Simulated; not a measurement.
# AlGeH6Br at 9 levels of theory: results, times and hardware

AlGeH6Br (SMILES [AlH2][Br].[GeH4]) has 9 atoms, and is taken here as neutral and with spin multiplicity 1. A run at the CCSD(T)/6-31G* level (101 basis functions) finished in 29 s, on 1 thread of an Intel Xeon at 2.5 GHz (Skylake/Cascade Lake). Every run below took under a minute.

Neighbour distances: Al–Br 2.26 Å, Ge–H 1.53 Å, Al–H 1.58 Å. No bond of normal length joins AlH2Br and GeH4, which come within 1.87 Å. Single points, run with an electronic-structure code. Hardware for each run: 1 thread of an Intel Xeon at 2.5 GHz (Skylake/Cascade Lake).

| Method | Basis | Energy (hartree) | Correlation energy (hartree) | Wall time | Notes |
| --- | --- | --- | --- | --- | --- |
| PBE | def2-SVPD (151 functions) | −4895.70242 | – | 7.5 s |  |
| HF | def2-SVPD (151 functions) | −4892.57111 | – | 9.9 s |  |
| B3LYP-D3(BJ) | def2-SVPD (151 functions) | −4896.68011 | – | 14 s |  |
| LC-ωPBE | def2-SVPD (151 functions) | −4895.85924 | – | 11 s |  |
| PBE0-D4 | def2-SVPD (151 functions) | −4895.88677 | – | 13 s |  |
| B2PLYP | def2-SVPD (151 functions) | −4895.66247 | – | 20 s | 23 frozen orbitals |
| MP2 | def2-SVPD (151 functions) | −4893.13799 | −0.56688 | 13 s | 23 frozen orbitals |
| RPA@PBE | def2-SVPD (151 functions) | −4893.44870 | −0.92504 | 20 s | 23 frozen orbitals |
| CCSD(T) | 6-31G* (101 functions) | −4893.20128 | −0.60335 | 29 s | 23 frozen orbitals |

At the same numerical settings on the same kind of machine, B2PLYP/def2-SVPD took about 2.6 times as long as PBE/def2-SVPD, MP2/def2-SVPD about 1.7 times and RPA@PBE/def2-SVPD about 2.7 times. No ratio to PBE/def2-SVPD is drawn for CCSD(T)/6-31G*, since the runs differ in settings.

The CCSD(T)/6-31G* run was launched with `dft run input.yaml --threads 1 --pin off --max-ram 2610MiB --events-out events.jsonl --progress --plain --runs-dir runs`.

Times are wall-clock times, each measured once on a host shared with other jobs, which makes it rough. The program was a development build of December 2026, and later builds may differ in speed. Unless noted, its times include a search for a lower state from other starts. The results hold for the settings shown, and need not be converged.
